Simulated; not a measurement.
# How long does r²SCAN take for La4H9?

The system is a crystal of composition La4H9. A relaxation of cell and atoms at the r²SCAN level (13 atoms, 8×8×8 k mesh) needed 4.1 min, on 1 thread of an Arm Neoverse V2. Every run below took under five minutes.

Starting cell: 13 atoms, space group I4/mmm, edges of 6.927 Å, angles of 132.2°, 132.2° and 70°, 13.77 Å³ per atom. Relaxations of cell and atoms, computed with an electronic-structure code. Settings: an 8×8×8 k mesh; no spin polarisation. Each run used 1 thread of an Arm Neoverse V2.

| Method | Basis | Relaxed volume (Å³/atom) | Gap (eV) | Wall time |
| --- | --- | --- | --- | --- |
| PBE | PAW, 420 eV | 13.76 | none | 96 s |
| r²SCAN | PAW, 500 eV | 13.80 | none | 4.1 min |

No ratio is drawn from the two times, since the runs differ in settings.

The r²SCAN run was launched with `dft run input.yaml --threads 1 --pin off --max-ram 2560MiB --backend cpu --events-out ev --progress --plain --runs-dir out`.

Times are wall-clock times, each measured once on a host shared with other jobs, which makes it rough. The program was a development build of December 2026, and later builds may differ in speed. Results belong to these settings; their convergence is not shown here.
